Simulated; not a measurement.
# C8H18Cl2Si: results and run times by method

C8H18Cl2Si has 29 atoms, and is taken here with a charge of +1 and with spin multiplicity 2. A run at the PBE0-D3(BJ)-ATM/def2-SVP level (256 basis functions) took 14 s, on 11 threads of an AMD EPYC 7R13 (Zen 3). Every run below took under a minute.

Neighbour distances: Si–Cl 2.06 Å, Si–C 1.87 Å, C–C 1.52 to 1.53 Å, C–H 1.09 to 1.10 Å. Single point, run with an electronic-structure code. Settings: def2-SVP (256 functions); unrestricted. B97M-V took 25 s on 11 threads of an AMD EPYC 7R13 (Zen 3). Result: energy −1524.46429 hartree.

Another geometry was used too. Neighbour distances: Si–Cl 2.22 to 2.32 Å, Si–C 1.63 to 1.76 Å, C–C 1.05 to 1.76 Å, C–H 0.70 to 1.33 Å. No bond of normal length joins C8H16Cl2Si, H and H, which come within 1.49 Å. The geometry need not be a minimum. Single point with forces, run with an electronic-structure code. Settings: def2-SVP (256 functions); unrestricted. PBE0-D3(BJ)-ATM took 14 s on 11 threads of an AMD EPYC 7R13 (Zen 3). Result: energy −1522.80282 hartree.

The PBE0-D3(BJ)-ATM run was launched with `dft run in.yaml --threads 11 --pin off --events-out ev --progress --plain --max-ram 174080MiB --backend cpu`.

Times are wall-clock times, each measured once on a host shared with other jobs, which makes it rough. The times of the program are those of a development build of December 2026. Unless noted, its times include a search for a lower state from other starts. The results hold for the settings shown, and need not be converged.
